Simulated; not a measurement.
# Timings for C4H8BrFO: r²SCAN, CCSD(T) and more

C4H8BrFO (SMILES COCC(F)CBr) has 15 atoms, and is taken here as neutral and with spin multiplicity 1. A run at the CCSD(T)/def2-SVP level (156 basis functions) needed 55 s, on 4 threads of an Arm Neoverse V2.

Neighbour distances include: C–Br 1.95 Å, C–F 1.39 Å, C–O 1.40 Å, C–C 1.51 to 1.52 Å. Single points, run with an electronic-structure code. Each one ran with 4 threads of an Arm Neoverse V2.

| Method | Basis | Energy (hartree) | Correlation energy (hartree) | Wall time | Notes |
| --- | --- | --- | --- | --- | --- |
| MP2 | def2-TZVPP (346 functions) | −2904.41218 | −1.44783 | 9.3 s | 15 frozen orbitals |
| CCSD(T) | def2-SVP (156 functions) | −2903.50706 | −1.24838 | 55 s | 15 frozen orbitals |

No cost ratio is given, since the runs differ in settings.

Another geometry was used too. Neighbour distances include: C–Br 1.94 Å, C–F 1.38 Å, C–O 1.40 to 1.41 Å, C–C 1.52 to 1.53 Å. Single point, run with an electronic-structure code. Settings: def2-SVP (156 functions); no search from other starts. r²SCAN-D4 took 2.0 s on 4 threads of an Arm Neoverse V2. Result: energy −2905.69565 hartree.

The CCSD(T)/def2-SVP run was launched with `dft run input.yaml --threads 4 --pin off --max-ram 7830MiB --events-out events.jsonl --progress --plain --runs-dir runs`.

Times are wall-clock times, each measured once on a shared host, where other jobs can slow it. The times of the program are those of a development build of December 2026. Unless noted, its times include a search for a lower state from other starts. The results hold for the settings shown, and need not be converged.
